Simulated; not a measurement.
# Timings for NaTaO2: PBE and r²SCAN

The system is a crystal of composition NaTaO2. A run at the r²SCAN level (4 atoms, 12×12×12 k mesh) took 13 s, on 1 thread of an AMD EPYC 9R45 (Zen 5). Every run below took under a minute.

Cell: 4 atoms, space group R3m, edges of 6.182 Å, angles of 27.7°, 11.26 Å³ per atom. Single points with forces and stress, computed with an electronic-structure code. Settings: a 12×12×12 k mesh; no spin polarisation. Hardware for each run: 1 thread of an AMD EPYC 9R45 (Zen 5).
- PBE (plane waves to 420 eV with PAW; also bands on a path, DOS, Bader charges, populations and fields on a grid): 57 s; gap 1.40 eV, pressure 0.0 GPa, largest force 0.004 eV/Å
- r²SCAN (plane waves to 500 eV with PAW): 13 s; gap 1.74 eV, pressure −5.3 GPa, largest force 0.171 eV/Å

No cost ratio is given, since the runs differ in settings.

The r²SCAN run was launched with `dft run input.yaml --threads 1 --pin off --max-ram 2560MiB --backend cpu --events-out ev --progress --plain --runs-dir out`.

Times are wall-clock times, each measured once on a shared host, where other jobs can slow it. The times of the program are those of a development build of December 2026. Gaps are read on the k mesh, which can miss the band edges. The results hold for the settings shown, and need not be converged.
